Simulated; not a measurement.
# Timings for C3H9Si: r²SCAN and PBE0

C3H9Si (SMILES C[Si+](C)C) has 13 atoms, and is taken here with a charge of +1 and with spin multiplicity 3, which need not be its ground state. A run at the PBE0/def2-TZVPD level (235 basis functions) took 2.6 min, on 1 thread of an AMD EPYC 7R43 (Zen 3). Every run below took under five minutes.

Neighbour distances: Si–C 1.84 Å, C–H 1.09 to 1.10 Å. Single point, computed with an electronic-structure code. Settings: def2-TZVPD (235 functions); unrestricted. PBE0 took 2.6 min on 1 thread of an AMD EPYC 7R43 (Zen 3). Result: energy −408.57096 hartree.

Another geometry was used too. Neighbour distances: Si–C 1.88 Å, C–H 1.09 Å. Single point, run with an electronic-structure code. Settings: def2-SVP (105 functions); unrestricted; no search from other starts. r²SCAN-D4 took 12 s on 1 thread of an AMD EPYC 7R43 (Zen 3). Result: energy −408.51433 hartree.

The PBE0/def2-TZVPD run was launched with `dft run input.yaml --threads 1 --pin off --max-ram 2610MiB --events-out events.jsonl --progress --plain --runs-dir runs`.

Times are wall-clock times, each measured once on a shared host, where other jobs can slow it. The program was a development build of December 2026, and later builds may differ in speed. Unless noted, its times include a search for a lower state from other starts. The results hold for the settings shown, and need not be converged.
